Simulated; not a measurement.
# How long does PBE0 take for Sn11PH22?

Sn11PH22 has 34 atoms, and is taken here with a charge of +1 and with spin multiplicity 1. A run at the PBE0-D4/def2-TZVP level (719 basis functions) needed 8.5 s, on one NVIDIA H100 GPU and 2 threads of an AMD EPYC 7R13 (Zen 3). Every run below took under ten seconds.

Neighbour distances: Sn–Sn 2.81 to 2.86 Å, Sn–P 2.56 to 2.78 Å, Sn–H 1.73 to 1.75 Å, P–H 1.44 Å. Single points, computed with an electronic-structure code. Settings: def2-TZVP (719 functions); no search from other starts; density fitting; core potential. Each run used one NVIDIA H100 GPU and 2 threads of an AMD EPYC 7R13 (Zen 3).

| Method | Energy (hartree) | HOMO–LUMO gap (eV) | Wall time | Notes |
| --- | --- | --- | --- | --- |
| PBE-D4 | −2711.57586 | 1.26 | 9.5 s | started from an earlier run |
| BHLYP-D4 | −2711.03924 | 4.12 | 8.0 s | started from an earlier run |
| PBE0-D4 | −2711.73220 | 2.69 | 8.5 s |  |

No ratio to PBE-D4 is drawn for BHLYP-D4 or PBE0-D4, because of different settings or a start from an earlier run.

The PBE0-D4 run was launched with `dft run in.yaml --threads 2 --pin off --events-out ev --progress --plain --max-ram 32768MiB --backend cuda --devices 0, --max-vram 18GiB`.

Each time is the wall time of a single run on a shared host, where other jobs can slow it. Other jobs may have used the GPU too. The program was a development build of December 2026, and later builds may differ in speed. The results hold for the settings shown, and need not be converged.
